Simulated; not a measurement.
# The cost of calculations on C2H2Ga

C2H2Ga (SMILES [CH]1=[CH][Ga]1) has 5 atoms, and is taken here as neutral and with spin multiplicity 2. A run at the CCSD(T)/def2-SVP level (70 basis functions) took 7.2 s, on 2 threads of an AMD EPYC 7R43 (Zen 3). Every run below took under ten seconds.

Neighbour distances: Ga–C 2.28 Å, C–C 1.26 Å, C–H 1.08 Å. Single points, computed with an electronic-structure code. Settings: unrestricted. Each run used 2 threads of an AMD EPYC 7R43 (Zen 3).
- PBE0 (def2-TZVPD, 146 functions; also forces): 5.1 s; energy −2001.83857 hartree, dipole 0.83 D
- MP2 (def2-TZVPP, 138 functions; 11 frozen orbitals): 7.5 s; energy −2000.58328 hartree, correlation energy −0.50936 hartree
- CCSD(T) (def2-SVP, 70 functions; 11 frozen orbitals): 7.2 s; energy −2000.21562 hartree, correlation energy −0.48039 hartree

No ratio to PBE0/def2-TZVPD is drawn for MP2/def2-TZVPP or CCSD(T)/def2-SVP, since the runs differ in settings.

Another geometry was used too. Neighbour distances: Ga–C 2.25 Å, C–C 1.29 Å, C–H 1.08 Å. Single point, computed with an electronic-structure code. Settings: def2-SVP (70 functions); unrestricted; no search from other starts. r²SCAN-D4 took 3.0 s on 2 threads of an AMD EPYC 7R43 (Zen 3). Result: energy −2001.79455 hartree.

The CCSD(T)/def2-SVP run was launched with `dft run input.yaml --threads 2 --pin off --max-ram 4350MiB --events-out events.jsonl --progress --plain --runs-dir runs`.

Times are wall-clock times, each measured once on a shared host, where other jobs can slow it. The times of the program are those of a development build of December 2026. Unless noted, its times include a search for a lower state from other starts. Results belong to these settings; their convergence is not shown here.
